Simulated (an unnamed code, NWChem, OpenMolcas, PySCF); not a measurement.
What PBE and CCSD(T) cost for BSiH4O2F

BSiH4O2F (SMILES O[SiH2]B(O)F) has 9 atoms, and is taken here as neutral and with spin multiplicity 1. A run at the CCSD(T)/def2-SVP level (94 basis functions) needed 36 s in the unnamed code, on 1 thread of an Arm Neoverse V2.

Neighbour distances include: Si–O 1.65 Å, B–Si 2.04 Å, B–F 1.34 Å, B–O 1.35 Å. Single points, computed with the unnamed code. Settings: def2-SVP (94 functions). Each run used 1 thread of an Arm Neoverse V2.

Method    Energy (hartree)  Correlation energy (hartree)  HOMO–LUMO gap (eV)  Wall time  Notes
PBE       −566.42445        –                             5.29                6.9 s
revPBE    −566.71674        –                             5.35                6.6 s
r²SCAN    −566.71260        –                             5.92                15 s
HF        −564.95004        –                             14.83               2.9 s
B3LYP     −566.89885        –                             7.29                8.7 s
PBE0      −566.46180        –                             7.71                8.1 s
ωB97M-V   −566.76749        –                             12.02               77 s
PBE-QIDH  −566.26514        –                             –                   11 s       9 frozen orbitals
MP2       −565.68213        −0.73209                      –                   3.6 s      9 frozen orbitals
RPA@PBE   −566.04067        −1.14059                      –                   12 s       9 frozen orbitals
CCSD(T)   −565.73299        −0.78295                      –                   36 s       9 frozen orbitals

On like hardware and at like settings, PBE-QIDH took about 1.5 times as long as PBE, MP2 about 0.52 times and RPA@PBE about 1.8 times. A ratio under one can come from fewer iterations or a quieter host. No ratio to PBE is drawn for CCSD(T), since the runs differ in settings. MP2 gives 94 % of the correlation energy of CCSD(T).

The geometry is the same as above. Single points, run with OpenMolcas 26.06. Settings: def2-SVP (94 functions). Hardware for each run: 1 thread of an Intel Xeon 6975P-C (Granite Rapids).

Method   Energy (hartree)  Correlation energy (hartree)  HOMO–LUMO gap (eV)  Dipole (D)  Notes
PBE      −566.42445        –                             5.29                2.56        also forces
r²SCAN   −566.71261        –                             5.92                2.58        also forces
HF       −564.95004        –                             14.83               2.61        also forces
B3LYP    −566.89885        –                             7.29                2.55        also forces
B2PLYP   −566.51421        –                             –                   –           9 frozen orbitals
MP2      −565.68213        −0.73209                      –                   –           9 frozen orbitals
CCSD(T)  −565.73299        −0.78295                      –                   –           9 frozen orbitals

MP2 gives 94 % of the correlation energy of CCSD(T).

The geometry is the same as above. Single points with forces, run with PySCF 2.14.0. Each run used 1 thread of an Intel Xeon at 2.7 GHz.

Method  Basis                      Energy (hartree)  Correlation energy (hartree)  HOMO–LUMO gap (eV)  Dipole (D)  Notes
PBE     6-311+G** (142 functions)  −566.82813        –                             5.28                2.45
TPSS    6-31G** (94 functions)     −567.20068        –                             5.80                2.66
HF      def2-SVP (94 functions)    −564.95004        –                             14.83               2.61
PBE0    def2-SVP (94 functions)    −566.46180        –                             7.71                2.57
MP2     6-311+G** (142 functions)  −566.14660        −0.79664                      –                   –           9 frozen orbitals

With matching settings and hardware, MP2/6-311+G** took about as long as PBE/6-311+G**. No ratio to PBE/6-311+G** is drawn for TPSS/6-31G** or PBE0/def2-SVP, since the runs differ in settings.

The geometry is the same as above. Single points, computed with NWChem 7.3.0. Settings: def2-SVP (94 functions). Each run used 1 thread of an AMD EPYC 9R45 (Zen 5).

Method   Energy (hartree)  Correlation energy (hartree)  HOMO–LUMO gap (eV)  Dipole (D)  Notes
PBE      −566.42445        –                             5.29                2.56        also forces
HF       −564.95004        –                             –                   –           also forces
B3LYP    −566.89885        –                             7.29                2.55        also forces
MP2      −565.68213        −0.73209                      –                   –           9 frozen orbitals; also forces
CCSD(T)  −565.73299        −0.78295                      –                   –           9 frozen orbitals

MP2 gives 94 % of the correlation energy of CCSD(T).

The CCSD(T)/def2-SVP (unnamed code) run was launched with:
    dft run job.yaml --threads 1 --pin off --max-ram 3480MiB --events-out events.jsonl --progress --plain --runs-dir runs

Times are wall-clock times, each measured once on a host shared with other jobs, which makes it rough. The times of the unnamed code are those of a development build of December 2026. Unless noted, its times include a search for a lower state from other starts. Results belong to these settings; their convergence is not shown here.
